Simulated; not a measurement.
# Timings for GaSi2PH6: HF and r²SCAN

GaSi2PH6 has 10 atoms, and is taken here as neutral and with spin multiplicity 1. A run at the r²SCAN-D4/def2-SVP level (116 basis functions) finished in 3.3 s, on 2 threads of an Arm Neoverse V2. Every run below took under ten seconds.

Neighbour distances include: Ga–Si 2.50 Å, Si–P 2.22 to 2.30 Å, Ga–H 1.82 Å, P–H 1.38 Å. Single points, run with an electronic-structure code. Each run used 2 threads of an Arm Neoverse V2.
- r²SCAN-D4 (def2-SVP, 116 functions; no search from other starts): 3.3 s; energy −2848.11276 hartree, HOMO–LUMO gap 1.95 eV
- HF (STO-3G, 51 functions): 1.2 s; energy −2812.34720 hartree

No cost ratio is given, since the runs differ in settings.

The r²SCAN-D4/def2-SVP run was launched with `dft run input.yaml --threads 2 --pin off --max-ram 4350MiB --events-out events.jsonl --progress --plain --runs-dir runs`.

Times are wall-clock times, each measured once on a shared host, where other jobs can slow it. The program was a development build of December 2026, and later builds may differ in speed. Unless noted, its times include a search for a lower state from other starts. The results hold for the settings shown, and need not be converged.
